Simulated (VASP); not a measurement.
# Timings for BeCuSe2: PBE and HSE06

The system is a crystal of composition BeCuSe2. A run at the HSE06 level (4 atoms, 4×4×4 k mesh) needed 29 min in VASP, with 1 MPI rank on an Intel Xeon Platinum 8375C (Ice Lake).

Starting cell: 4 atoms, space group R3m, edges of 3.568, 3.568 and 6.597 Å, angles of 74.3°, 105.7° and 120°, 17.28 Å³ per atom. Relaxation of cell and atoms, run with VASP 6.6.1. Settings: plane waves to 600 eV with PAW (Be, Cu, Se); a 7×7×7 k mesh; no spin polarisation. PBE took 11 min with 1 MPI rank on an Intel Xeon Platinum 8488C (Sapphire Rapids). Result: relaxed volume 18.92 Å³/atom, no gap.

The cell is the same as at the start above. Single point with forces, stress and fields on a grid, run with VASP 6.6.1. Settings: plane waves to 520 eV with PAW (Be, Cu, Se); a 4×4×4 k mesh; no spin polarisation. HSE06 took 29 min with 1 MPI rank on an Intel Xeon Platinum 8375C (Ice Lake). Result: no gap, pressure 0.0 GPa, largest force 1.468 eV/Å.

The forces show that the atoms are well away from equilibrium. The time of HSE06 includes a first step with PBE, which took 21 s.

Each step of the HSE06 run was launched with `mpirun -np 1 vasp_std > vasp.out`.

Times are wall-clock times, each measured once on a shared host, where other jobs can slow it. The 4×4×4 mesh is coarse, and a denser one would cost more. Results belong to these settings; their convergence is not shown here.
